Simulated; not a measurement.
Timings for C2H10N2Ti: BLYP, CCSD(T) and more

C2H10N2Ti (SMILES [CH3][Ti]([CH3])([NH2])[NH2]) has 15 atoms, and is taken here as neutral and with spin multiplicity 1. A run at the CCSD(T)/def2-SVP level (137 basis functions) took 25 s, on 4 threads of an Arm Neoverse V2. Every run below took under a minute.

Neighbour distances: Ti–N 1.88 Å, Ti–C 2.08 Å, N–H 1.01 Å, C–H 1.10 Å. Single points, computed with an electronic-structure code. Each one ran with 4 threads of an Arm Neoverse V2.

Method     Basis                       Energy (hartree)  Correlation energy (hartree)  HOMO–LUMO gap (eV)  Dipole (D)  Wall time  Notes
BLYP-D4    def2-TZVPP (328 functions)  −1041.31380       –                             3.62                –           3.8 s
revPBE-D4  def2-TZVPP (328 functions)  −1041.22158       –                             3.67                –           3.7 s
B97M-V     def2-TZVPP (328 functions)  −1041.11195       –                             4.20                –           15 s
r²SCAN-D4  def2-TZVPP (328 functions)  −1041.20663       –                             4.12                1.41        8.0 s      also forces
BHLYP-D4   def2-TZVPP (328 functions)  −1041.17985       –                             8.72                –           6.0 s
HSE06-D4   def2-TZVPP (328 functions)  −1040.88784       –                             5.38                –           6.0 s
PBE0-D4    def2-TZVPP (328 functions)  −1040.90791       –                             6.18                –           5.5 s
B2PLYP     def2-TZVPP (328 functions)  −1041.00366       –                             –                   –           14 s       9 frozen orbitals
MP2        def2-TZVPP (328 functions)  −1040.21286       −1.23962                      –                   –           7.0 s      9 frozen orbitals
RPA@PBE    def2-TZVPP (328 functions)  −1040.88431       −2.01054                      –                   –           14 s       9 frozen orbitals
CCSD(T)    def2-SVP (137 functions)    −1039.67148       −1.04890                      –                   –           25 s       9 frozen orbitals

With matching settings and hardware, B2PLYP/def2-TZVPP took about 3.5 times as long as BLYP-D4/def2-TZVPP, MP2/def2-TZVPP about 1.8 times and RPA@PBE/def2-TZVPP about 3.5 times. No ratio to BLYP-D4/def2-TZVPP is drawn for r²SCAN-D4/def2-TZVPP or CCSD(T)/def2-SVP, since the runs differ in settings.

The CCSD(T)/def2-SVP run was launched with:
    dft run in.yaml --threads 4 --pin off --events-out ev --progress --plain --max-ram 11315MiB

Times are wall-clock times, each measured once on a host shared with other jobs, which makes it rough. The program was a development build of December 2026, and later builds may differ in speed. Unless noted, its times include a search for a lower state from other starts. The results hold for the settings shown, and need not be converged.
